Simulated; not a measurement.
# Timings for CH2FP: PBE, full CI and more

CH2FP has 5 atoms, and is taken here with a charge of −1 and with spin multiplicity 2. A run at the full CI/STO-3G level (21 basis functions) finished in 15 s, on 1 thread of an Arm Neoverse V1. Every run below took under five minutes.

Neighbour distances: C–P 1.67 Å, C–F 1.34 Å, P–H 1.40 Å, C–H 1.08 Å. Single points, computed with an electronic-structure code. Settings: STO-3G (21 functions); unrestricted. Hardware for each run: 1 thread of an Arm Neoverse V1.

| Method | Energy (hartree) | Correlation energy (hartree) | Wall time | Notes |
| --- | --- | --- | --- | --- |
| BLYP | −474.34472 | – | 1.8 s |  |
| PBE | −474.11980 | – | 1.9 s |  |
| r²SCAN | −474.38196 | – | 5.7 s |  |
| HF | −473.23796 | – | 0.16 s |  |
| B3LYP | −474.44179 | – | 2.0 s |  |
| HSE06 | −474.18970 | – | 2.4 s |  |
| PBE0 | −474.20224 | – | 1.9 s |  |
| B2PLYP | −474.10394 | – | 2.4 s | 7 frozen orbitals |
| MP2 | −473.31532 | −0.07737 | 0.16 s | 7 frozen orbitals |
| RPA@PBE | −473.40623 | −0.18638 | 2.2 s | 7 frozen orbitals |
| CCSD(T) | −473.34297 | −0.10501 | 0.32 s | 7 frozen orbitals |
| CCSDT | −473.34341 | −0.10546 | 1.3 s | 7 frozen orbitals |
| CCSDT(Q) | −473.34348 | −0.10552 | 1.9 s | 7 frozen orbitals |
| CCSDTQ | −473.34349 | −0.10554 | 1.9 min | 7 frozen orbitals |
| full CI | −473.34348 | – | 15 s | 7 frozen orbitals |

No ratio to PBE is drawn for the higher levels, because of different settings or searches for a lower state. CCSDTQ lies 0.52 millihartree below CCSD(T).

The full CI run was launched with `dft run in.yaml --threads 1 --pin off --max-ram 2610MiB --events-out events.jsonl --progress --plain --runs-dir runs`.

Times are wall-clock times, each measured once on a host shared with other jobs, which makes it rough. The times of the program are those of a development build of December 2026. Unless noted, its times include a search for a lower state from other starts. The results hold for the settings shown, and need not be converged.
